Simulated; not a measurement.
# The cost of calculations on Cu2BO2

Cu2BO2 has 5 atoms, and is taken here as neutral and with spin multiplicity 2. A run at the PBE0-D4/def2-SVPD level (134 basis functions) needed 9.9 s, on 4 threads of an Intel Xeon at 2.5 GHz (Skylake/Cascade Lake). Every run below took under five minutes.

Neighbour distances: Cu–Cu 2.48 Å, Cu–O 1.99 Å, Cu–B 2.38 Å, B–O 1.27 Å. Single points, run with an electronic-structure code. Settings: unrestricted. Hardware for each run: 4 threads of an Intel Xeon at 2.5 GHz (Skylake/Cascade Lake).

| Method | Basis | Energy (hartree) | Wall time | Notes |
| --- | --- | --- | --- | --- |
| LDA | def2-TZVPPD | −3449.70609 | 37 s |  |
| PBE-D4 | def2-TZVPPD | −3455.87946 | 58 s |  |
| r²SCAN-D4 | def2-TZVPPD | −3456.43644 | 70 s |  |
| B3LYP-D4 | def2-TZVPPD | −3456.65403 | 29 s |  |
| PBE0-D4 | def2-SVPD (134 functions) | −3455.19675 | 9.9 s |  |
| ωB97M-V | def2-TZVPPD | −3456.32024 | 80 s |  |
| B2PLYP | def2-TZVPPD | −3455.87639 | 28 s | 21 frozen orbitals |

No ratio to PBE-D4/def2-TZVPPD is drawn for the higher levels, because of different settings or searches for a lower state.

The PBE0-D4/def2-SVPD run was launched with `dft run input.yaml --threads 4 --pin off --max-ram 10240MiB --backend cpu --events-out ev --progress --plain --runs-dir out`.

Each time is the wall time of a single run on a shared host, where other jobs can slow it. The program was a development build of December 2026, and later builds may differ in speed. Unless noted, its times include a search for a lower state from other starts. The results hold for the settings shown, and need not be converged.
